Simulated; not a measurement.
# What PBE and full CI cost for GaB

GaB has 2 atoms, and is taken here with a charge of +1 and with spin multiplicity 4, which need not be its ground state. A run at the full CI/aug-cc-pVDZ level (59 basis functions) finished in 1.8 min, on 1 thread of an AMD EPYC 7B13 (Zen 3).

No bond of normal length joins B and Ga, which come within 2.77 Å. Single points, run with an electronic-structure code. Settings: aug-cc-pVDZ (59 functions). Each run used 1 thread of an AMD EPYC 7B13 (Zen 3).

| Method | Energy (hartree) | Correlation energy (hartree) | Wall time | Notes |
| --- | --- | --- | --- | --- |
| PBE | −1948.79022 | – | 5.5 s | unrestricted |
| r²SCAN | −1949.09611 | – | 9.0 s | unrestricted |
| HF | −1947.45344 | – | 2.4 s | unrestricted |
| B3LYP | −1949.17379 | – | 2.5 s | unrestricted |
| PBE0 | −1948.83302 | – | 2.3 s | unrestricted |
| ωB97M-V | −1949.00002 | – | 8.0 s | unrestricted |
| B2PLYP | −1948.68003 | – | 6.5 s | 15 frozen orbitals; unrestricted |
| RPA@PBE | −1947.56630 | −0.14512 | 8.0 s | 15 frozen orbitals; unrestricted |
| BCCD | −1947.51163 | −0.05819 | 12 s | 15 frozen orbitals; unrestricted |
| CCSD(T) | −1947.51374 | −0.06030 | 12 s | 15 frozen orbitals; unrestricted |
| CCSDT(Q) | −1947.51576 | −0.06232 | 27 s | 15 frozen orbitals; unrestricted |
| full CI | −1947.51567 | – | 1.8 min | 15 frozen orbitals; restricted open-shell |

No ratio to PBE is drawn for the higher levels, because of different settings or searches for a lower state. CCSDT(Q) lies 2.02 millihartree below CCSD(T). The T1 diagnostic reaches 0.074, so coupled cluster is less dependable here than usual.

The full CI run was launched with `dft run in.yaml --threads 1 --pin off --events-out ev --progress --plain --max-ram 2393MiB`.

Times are wall-clock times, each measured once on a host shared with other jobs, which makes it rough. The times of the program are those of a development build of December 2026. Unless noted, its times include a search for a lower state from other starts. Results belong to these settings; their convergence is not shown here.
